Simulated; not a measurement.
# Eu2AuSi3 at 3 levels of theory: results, times and hardware

The system is a crystal of composition Eu2AuSi3. A relaxation of cell and atoms at the r²SCAN level (6 atoms, 9×9×4 k mesh) took 56 s, on 8 threads of an Intel Xeon 6975P-C (Granite Rapids). Every run below took under five minutes.

Starting cell: 6 atoms, space group P-6m2, edges of 4.239, 4.239 and 8.904 Å, angles of 90°, 90° and 120°, 23.09 Å³ per atom. Relaxations of cell and atoms, computed with an electronic-structure code. Further output: populations and fields on a grid. Settings: a 9×9×4 k mesh; spin-polarised.
- PBE (plane waves to 420 eV with PAW): 54 s on 8 threads of an Arm Neoverse V2; relaxed volume 22.10 Å³/atom, no gap, net moment 13.54 μB
- PBEsol (plane waves to 420 eV with PAW): 66 s on 8 threads of an Arm Neoverse V2; relaxed volume 21.00 Å³/atom, no gap, net moment 13.44 μB
- r²SCAN (plane waves to 500 eV with PAW): 56 s on 8 threads of an Intel Xeon 6975P-C (Granite Rapids); relaxed volume 22.11 Å³/atom, no gap, net moment 13.72 μB

No ratio to PBE is drawn for r²SCAN, since the runs differ in hardware and settings.

The r²SCAN run was launched with `dft run input.yaml --threads 8 --pin off --max-ram 14336MiB --backend cpu --events-out ev --progress --plain --runs-dir out`.

Times are wall-clock times, each measured once on a shared host, where other jobs can slow it. The program was a development build of December 2026, and later builds may differ in speed. Some runs may not have reached the lowest state. The results hold for the settings shown, and need not be converged.
